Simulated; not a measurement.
What PBE and PBE0 cost for C2H6Sn

C2H6Sn has 9 atoms, and is taken here as neutral and with spin multiplicity 3, which need not be its ground state. A run at the PBE0-D4/def2-TZVP level (148 basis functions) needed 2.2 s, on 4 threads of an Arm Neoverse V2.

Neighbour distances: Sn–C 2.19 Å, C–H 1.09 to 1.10 Å. Single points, computed with an electronic-structure code. Settings: def2-TZVP (148 functions); unrestricted; no search from other starts; core potential. Each one ran with 4 threads of an Arm Neoverse V2.

Method     Energy (hartree)  Wall time  Notes
PBE-D4     −293.95974        1.6 s      started from an earlier run
r²SCAN-D4  −294.10720        3.8 s      started from an earlier run
PBE0-D4    −293.98418        2.2 s

No ratio to PBE-D4 is drawn for r²SCAN-D4 or PBE0-D4, because of different settings or a start from an earlier run.

The PBE0-D4 run was launched with:
    dft run in.yaml --threads 4 --pin off --events-out ev --progress --plain --max-ram 3916MiB

Times are wall-clock times, each measured once on a shared host, where other jobs can slow it. The program was a development build of December 2026, and later builds may differ in speed. The results hold for the settings shown, and need not be converged.
